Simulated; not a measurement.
# What BLYP and B3LYP cost for Ge2H6OF2

Ge2H6OF2 has 11 atoms, and is taken here as neutral and with spin multiplicity 1. A geometry optimisation at the B3LYP/def2-SVP level (136 basis functions) took 1.9 min, on 4 threads of an Arm Neoverse V1. Every run below took under five minutes.

Neighbour distances at the start: Ge–F 1.73 to 1.74 Å, Ge–O 1.76 Å, Ge–H 1.53 to 1.55 Å, O–H 0.97 Å. No bond of normal length joins GeH2OF2 and GeH4, which come within 1.84 Å. Geometry optimisation, run with an electronic-structure code. Settings: def2-SVP (136 functions). B3LYP took 1.9 min on 4 threads of an Arm Neoverse V1. Result: energy −4431.95395 hartree, dipole 1.06 D.

Neighbour distances at the start: Ge–F 1.75 to 1.76 Å, Ge–O 1.78 Å, Ge–H 1.54 to 1.56 Å, O–H 0.98 Å. No bond of normal length joins GeH2OF2 and GeH4, which come within 1.87 Å. Geometry optimisation, computed with an electronic-structure code. Settings: def2-SVP (136 functions). BLYP took 24 s on 4 threads of an Arm Neoverse V2. Result: energy −4431.92144 hartree, dipole 0.78 D.

The B3LYP run was launched with `dft run input.yaml --threads 4 --pin off --max-ram 5120MiB --backend cpu --events-out ev --progress --plain --runs-dir out`.

Times are wall-clock times, each measured once on a shared host, where other jobs can slow it. The times of the program are those of a development build of December 2026. Unless noted, its times include a search for a lower state from other starts. Results belong to these settings; their convergence is not shown here.
